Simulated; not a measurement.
What HF and r²SCAN cost for GaNH2TeS

GaNH2TeS (SMILES [NH+]1=[Ga-2][Te][SH+]1) has 6 atoms, and is taken here as neutral and with spin multiplicity 1. A run at the r²SCAN-D4/def2-SVP level (100 basis functions) took 8.7 s, on 1 thread of an AMD EPYC (Zen 3).

Neighbour distances include: Ga–Te 3.02 Å, Te–S 2.41 Å, Ga–N 2.09 Å, N–S 1.64 Å. Single points, run with an electronic-structure code. Each run used 1 thread of an AMD EPYC (Zen 3).

Method     Basis                     Energy (hartree)  Wall time  Notes
r²SCAN-D4  def2-SVP (100 functions)  −2646.63659       8.7 s      no search from other starts; core potential
HF         STO-3G (61 functions)     −8896.02020       20 s

No ratio is drawn from the two times, since the runs differ in settings.

The r²SCAN-D4/def2-SVP run was launched with:
    dft run input.yaml --threads 1 --pin off --max-ram 2610MiB --events-out events.jsonl --progress --plain --runs-dir runs

Times are wall-clock times, each measured once on a shared host, where other jobs can slow it. The program was a development build of December 2026, and later builds may differ in speed. Unless noted, its times include a search for a lower state from other starts. The results hold for the settings shown, and need not be converged.
